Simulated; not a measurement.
# Hf3Te: results and run times by method

The system is a crystal of composition Hf3Te. A run at the r²SCAN level (8 atoms, 8×8×4 k mesh) took 2.2 min, on 1 thread of an Arm Neoverse V2. Every run below took under five minutes.

Cell: 8 atoms, space group P4/nmm, edges of 3.737, 3.737 and 14.206 Å, angles of 90°, 24.80 Å³ per atom. Single points with forces and stress, computed with an electronic-structure code. Settings: no spin polarisation. Hardware for each run: 1 thread of an Arm Neoverse V2.

| Method | Basis | k mesh | Gap (eV) | Pressure (GPa) | Largest force (eV/Å) | Wall time |
| --- | --- | --- | --- | --- | --- | --- |
| PBE | PAW, 420 eV | 6×6×2 | none | 0.0 | 0.008 | 28 s |
| r²SCAN | PAW, 500 eV | 8×8×4 | none | −0.9 | 0.195 | 2.2 min |

No ratio is drawn from the two times, since the runs differ in settings.

The r²SCAN run was launched with `dft run input.yaml --threads 1 --pin off --max-ram 2560MiB --backend cpu --events-out ev --progress --plain --runs-dir out`.

Each time is the wall time of a single run on a shared host, where other jobs can slow it. The times of the program are those of a development build of December 2026. The results hold for the settings shown, and need not be converged.
